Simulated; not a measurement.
# Timings for C6H5B: r²SCAN, CCSD(T) and more

C6H5B (SMILES C#CC1=CC=CB1) has 12 atoms, and is taken here as neutral and with spin multiplicity 1. A run at the CCSD(T)/def2-SVP level (123 basis functions) finished in 23 s, on 2 threads of an Intel Xeon Platinum 8488C (Sapphire Rapids). Every run below took under a minute.

Neighbour distances: C–C 1.22 to 1.50 Å, B–C 1.57 to 1.61 Å, C–H 1.07 to 1.10 Å, B–H 1.20 Å. Single points, run with an electronic-structure code. Each one ran with 2 threads of an Intel Xeon Platinum 8488C (Sapphire Rapids).

| Method | Basis | Energy (hartree) | Correlation energy (hartree) | Wall time | Notes |
| --- | --- | --- | --- | --- | --- |
| MP2 | def2-TZVPP (287 functions) | −255.78204 | −1.00949 | 17 s | 7 frozen orbitals |
| CCSD(T) | def2-SVP (123 functions) | −255.41896 | −0.92491 | 23 s | 7 frozen orbitals |

No ratio is drawn from the two times, since the runs differ in settings.

Another geometry was used too. Neighbour distances: C–C 1.20 to 1.47 Å, B–C 1.56 to 1.60 Å, C–H 1.05 to 1.08 Å, B–H 1.16 Å. Single point, run with an electronic-structure code. Settings: def2-SVP (123 functions); no search from other starts. r²SCAN-D4 took 1.5 s on 2 threads of an Intel Xeon Platinum 8488C (Sapphire Rapids). Result: energy −256.01218 hartree, HOMO–LUMO gap 1.51 eV.

The CCSD(T)/def2-SVP run was launched with `dft run input.yaml --threads 2 --pin off --max-ram 5220MiB --events-out events.jsonl --progress --plain --runs-dir runs`.

Times are wall-clock times, each measured once on a shared host, where other jobs can slow it. The program was a development build of December 2026, and later builds may differ in speed. Unless noted, its times include a search for a lower state from other starts. Results belong to these settings; their convergence is not shown here.
